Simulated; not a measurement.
C2H5O2: results and run times by method

C2H5O2 (SMILES CC([O-])O) has 9 atoms, and is taken here with a charge of −1 and with spin multiplicity 3, which need not be its ground state. A run at the PBE0/def2-TZVPD level (199 basis functions) finished in 27 s, on 2 threads of an Arm Neoverse V2. Every run below took under a minute.

Neighbour distances: C–O 1.31 to 1.52 Å, C–C 1.55 Å, O–H 0.97 Å, C–H 1.10 to 1.13 Å. Single point, run with an electronic-structure code. Settings: def2-TZVPD (199 functions); unrestricted. PBE0 took 27 s on 2 threads of an Arm Neoverse V2. Result: energy −229.38946 hartree.

Another geometry was used too. Neighbour distances: C–O 1.28 to 1.51 Å, C–C 1.57 Å, O–H 0.96 Å, C–H 1.09 to 1.15 Å. Single point, run with an electronic-structure code. Settings: def2-SVPD (126 functions); unrestricted; no search from other starts. r²SCAN-D4 took 4.5 s on 2 threads of an Arm Neoverse V2. Result: energy −229.25046 hartree.

The PBE0/def2-TZVPD run was launched with:
    dft run input.yaml --threads 2 --pin off --max-ram 4350MiB --events-out events.jsonl --progress --plain --runs-dir runs

Each time is the wall time of a single run on a host shared with other jobs, which makes it rough. The times of the program are those of a development build of December 2026. Unless noted, its times include a search for a lower state from other starts. The results hold for the settings shown, and need not be converged.
